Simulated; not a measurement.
# How long does CCSD(T) take for Si4H10SO?

Si4H10SO (SMILES [SiH3]O[SiH](S)[SiH2][SiH3]) has 16 atoms, and is taken here as neutral and with spin multiplicity 1. A run at the CCSD(T)/def2-SVP level (154 basis functions) needed 24 s, on 4 threads of an Arm Neoverse V1.

Neighbour distances include: Si–S 2.17 Å, Si–Si 2.36 Å, Si–O 1.66 Å, S–H 1.35 Å. Single points, run with an electronic-structure code. Each run used 4 threads of an Arm Neoverse V1.

| Method | Basis | Energy (hartree) | Correlation energy (hartree) | Wall time | Notes |
| --- | --- | --- | --- | --- | --- |
| MP2 | def2-TZVPP (381 functions) | −1635.07053 | −0.91043 | 14 s | 26 frozen orbitals |
| CCSD(T) | def2-SVP (154 functions) | −1634.33266 | −0.82713 | 24 s | 26 frozen orbitals |

No ratio is drawn from the two times, since the runs differ in settings.

Another geometry was used too. Neighbour distances include: Si–S 2.17 Å, Si–Si 2.31 to 2.33 Å, Si–O 1.62 to 1.63 Å, S–H 1.32 Å. Single point, run with an electronic-structure code. Settings: def2-SVP (154 functions); no search from other starts. r²SCAN-D4 took 2.6 s on 4 threads of an Arm Neoverse V1. Result: energy −1636.76513 hartree.

The CCSD(T)/def2-SVP run was launched with `dft run input.yaml --threads 4 --pin off --max-ram 7830MiB --events-out events.jsonl --progress --plain --runs-dir runs`.

Each time is the wall time of a single run on a host shared with other jobs, which makes it rough. The times of the program are those of a development build of December 2026. Unless noted, its times include a search for a lower state from other starts. The results hold for the settings shown, and need not be converged.
